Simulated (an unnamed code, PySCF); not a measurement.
# C4H7PS: results and run times by method

C4H7PS (SMILES C=C[PH](=S)C=C) has 13 atoms, and is taken here as neutral and with spin multiplicity 1. A run at the CCSD(T)/def2-SVP level (127 basis functions) finished in 25 s in the unnamed code, on 2 threads of an Intel Xeon at 2.7 GHz.

Neighbour distances include: P–S 1.95 Å, C–P 1.81 to 1.82 Å, C–C 1.34 Å, P–H 1.43 Å. Single points, computed with the unnamed code. Each one ran with 2 threads of an Intel Xeon at 2.7 GHz.

| Method | Basis | Energy (hartree) | Correlation energy (hartree) | Wall time | Notes |
| --- | --- | --- | --- | --- | --- |
| MP2 | def2-TZVPP (306 functions) | −894.84784 | −0.97408 | 20 s | 14 frozen orbitals |
| CCSD(T) | def2-SVP (127 functions) | −894.30764 | −0.87589 | 25 s | 14 frozen orbitals |

No cost ratio is given, since the runs differ in settings.

Another geometry was used too. Neighbour distances include: P–S 1.94 Å, C–P 1.81 Å, C–C 1.32 Å, P–H 1.40 Å. NMR calculation with field gradients and fields on a grid, computed with PySCF 2.14.0 (with in-house routines). Settings: pcSseg-1 (151 functions); density fitting; PBE0. Result: mean C shielding 47.9 ppm, mean H shielding 25.40 ppm, HOMO–LUMO gap 5.12 eV.

Another geometry was used too. Neighbour distances include: P–S 1.93 Å, C–P 1.81 to 1.82 Å, C–C 1.32 Å, P–H 1.40 Å. Single point, run with the unnamed code. Settings: def2-SVP (127 functions); no search from other starts. r²SCAN-D4 took 3.3 s on 2 threads of an Intel Xeon at 2.7 GHz. Result: energy −895.64809 hartree.

The CCSD(T)/def2-SVP run was launched with `dft run input.yaml --threads 2 --pin off --max-ram 4350MiB --events-out events.jsonl --progress --plain --runs-dir runs`.

Times are wall-clock times, each measured once on a shared host, where other jobs can slow it. The unnamed code was a development build of December 2026, and later builds may differ in speed. Unless noted, its times include a search for a lower state from other starts. Results belong to these settings; their convergence is not shown here.
